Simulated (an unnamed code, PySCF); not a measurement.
# SiH3S: results and run times by method

SiH3S (SMILES [SiH3][S-]) has 5 atoms, and is taken here with a charge of −1 and with spin multiplicity 1. A run at the CCSD(T)/def2-TZVPPD level (150 basis functions) finished in 5.5 s in the unnamed code, on 2 threads of an Arm Neoverse V1.

Neighbour distances: Si–S 2.04 Å, Si–H 1.51 Å. Single points, run with the unnamed code. Settings: def2-TZVPPD (150 functions). Hardware for each run: 2 threads of an Arm Neoverse V1.

| Method | Energy (hartree) | Correlation energy (hartree) | HOMO–LUMO gap (eV) | Wall time | Notes |
| --- | --- | --- | --- | --- | --- |
| PBE-D4 | −689.26322 | – | – | 1.4 s |  |
| r²SCAN-D4 | −689.53344 | – | – | 3.2 s |  |
| B3LYP-D4 | −689.63932 | – | – | 2.1 s |  |
| PBE0-D4 | −689.32613 | – | 5.09 | 1.9 s |  |
| ωB97M-V | −689.53514 | – | – | 6.5 s |  |
| CCSD(T) | −688.66512 | −0.37127 | – | 5.5 s | 10 frozen orbitals |

On like hardware and at like settings, r²SCAN-D4 took about 2.2 times as long as PBE-D4, ωB97M-V about 4.6 times and CCSD(T) about 3.9 times.

Another geometry was used too. Neighbour distances: Si–S 2.06 Å, Si–H 1.52 Å. Single points, run with PySCF 2.14.0 (with in-house routines). Settings: ma-def2-TZVP (100 functions). Each one ran with 1 thread of an Arm Neoverse V2.

| Method | Energy (hartree) | Correlation energy (hartree) | HOMO–LUMO gap (eV) | Notes |
| --- | --- | --- | --- | --- |
| HF | −688.29293 | – | 8.07 | density fitting |
| M06-2X | −689.54086 | – | 5.57 | density fitting |
| MP2 | −688.59736 | −0.30440 | – | 10 frozen orbitals |
| CCSD(T) | −688.64908 | −0.35612 | – | 10 frozen orbitals |

No ratio to HF is drawn for M06-2X, MP2 or CCSD(T), since the runs differ in settings. MP2 gives 85 % of the correlation energy of CCSD(T).

The CCSD(T)/def2-TZVPPD run was launched with `dft run in.yaml --threads 2 --pin off --events-out ev --progress --plain --max-ram 4352MiB`.

Each time is the wall time of a single run on a shared host, where other jobs can slow it. The unnamed code was a development build of December 2026, and later builds may differ in speed. Unless noted, its times include a search for a lower state from other starts. Results belong to these settings; their convergence is not shown here.
